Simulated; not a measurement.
# How long does PBE0 take for C16H17O3PS3?

C16H17O3PS3 has 40 atoms, and is taken here with a charge of +1 and with spin multiplicity 2. A run at the PBE0-D4/def2-TZVP level (839 basis functions) finished in 16 s, on one NVIDIA H100 GPU and 2 threads of an AMD EPYC 7R13 (Zen 3). Every run below took under five minutes.

Neighbour distances include: P–O 1.49 to 1.63 Å, C–S 1.72 to 1.75 Å, C–P 1.80 Å, C–C 1.38 to 1.54 Å. Single points, computed with an electronic-structure code. Settings: def2-TZVP (839 functions); unrestricted; no search from other starts; density fitting. Each one ran with one NVIDIA H100 GPU and 2 threads of an AMD EPYC 7R13 (Zen 3).

| Method | Energy (hartree) | Wall time | Notes |
| --- | --- | --- | --- |
| PBE-D4 | −2380.14438 | 15 s | started from an earlier run |
| PBE0-D4 | −2380.30539 | 16 s |  |
| ωB97M-V | −2381.38205 | 30 s | started from an earlier run |

No ratio to PBE-D4 is drawn for PBE0-D4 or ωB97M-V, because of different settings or a start from an earlier run.

The starting geometry is the same as above. Geometry optimisation, run with an electronic-structure code. Settings: def2-SVP (423 functions); unrestricted; no search from other starts; density fitting. r²SCAN-D4 took 86 s on one NVIDIA H100 GPU and 2 threads of an AMD EPYC 7R13 (Zen 3). Result: energy −2379.73034 hartree.

The PBE0-D4/def2-TZVP run was launched with `dft run in.yaml --threads 2 --pin off --events-out ev --progress --plain --max-ram 32768MiB --backend cuda --devices 0, --max-vram 18GiB`.

Each time is the wall time of a single run on a host shared with other jobs, which makes it rough. Other jobs may have used the GPU too. The program was a development build of December 2026, and later builds may differ in speed. The results hold for the settings shown, and need not be converged.
